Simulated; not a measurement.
# The cost of calculations on K2GeAsH3

K2GeAsH3 has 7 atoms, and is taken here as neutral and with spin multiplicity 1. A run at the r²SCAN-D4/def2-SVP level (127 basis functions) took 6.3 s, on 2 threads of an Intel Xeon at 2.5 GHz (Skylake/Cascade Lake). Every run below took under ten seconds.

Neighbour distances include: Ge–As 2.32 Å, K–As 3.10 Å, K–Ge 3.08 to 3.60 Å, K–K 4.45 Å. No bond of normal length joins K2GeAsH2 and H, which come within 2.35 Å. Single points, computed with an electronic-structure code. Each run used 2 threads of an Intel Xeon at 2.5 GHz (Skylake/Cascade Lake).

| Method | Basis | Energy (hartree) | Wall time | Notes |
| --- | --- | --- | --- | --- |
| r²SCAN-D4 | def2-SVP (127 functions) | −5513.70852 | 6.3 s | no search from other starts |
| HF | STO-3G (65 functions) | −5448.74953 | 1.5 s |  |

No cost ratio is given, since the runs differ in settings.

The r²SCAN-D4/def2-SVP run was launched with `dft run input.yaml --threads 2 --pin off --max-ram 4350MiB --events-out events.jsonl --progress --plain --runs-dir runs`.

Times are wall-clock times, each measured once on a shared host, where other jobs can slow it. The program was a development build of December 2026, and later builds may differ in speed. Unless noted, its times include a search for a lower state from other starts. The results hold for the settings shown, and need not be converged.
